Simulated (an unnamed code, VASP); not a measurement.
# How long does r²SCAN take for CrF3?

The system is a crystal of composition CrF3. A relaxation of cell and atoms at the r²SCAN+U level (8 atoms, 4×4×4 k mesh) needed 19 min in VASP, with 1 MPI rank on an Intel Xeon 6975P-C (Granite Rapids).

Starting cell: 8 atoms, space group Pm-3m, edges of 5.389 Å, angles of 60°, 13.83 Å³ per atom. Relaxation of cell and atoms, run with VASP 6.6.1. Further output: populations. Settings: plane waves to 660 eV with PAW (Cr_pv, F); a 4×4×4 k mesh; spin-polarised. r²SCAN+U (U = 3.38 eV on Cr) took 19 min with 1 MPI rank on an Intel Xeon 6975P-C (Granite Rapids). Result: relaxed volume 14.16 Å³/atom, gap 2.45 eV.

The time of r²SCAN+U includes a first relaxation with PBE, which took 3.1 min.

The starting cell is the same as at the start above. Relaxation of cell and atoms, run with the unnamed code. Settings: plane waves to 420 eV with PAW; a 4×4×4 k mesh; spin-polarised; PBE+U (U = 3.38 eV on Cr). Result: relaxed volume 14.33 Å³/atom, gap 3.06 eV.

Each step of the r²SCAN+U run was launched with `mpirun -np 1 vasp_std > vasp.out`.

Times are wall-clock times, each measured once on a host shared with other jobs, which makes it rough. The unnamed code was a development build of December 2026. Gaps are read on the k mesh, which can miss the band edges. Results belong to these settings; their convergence is not shown here.
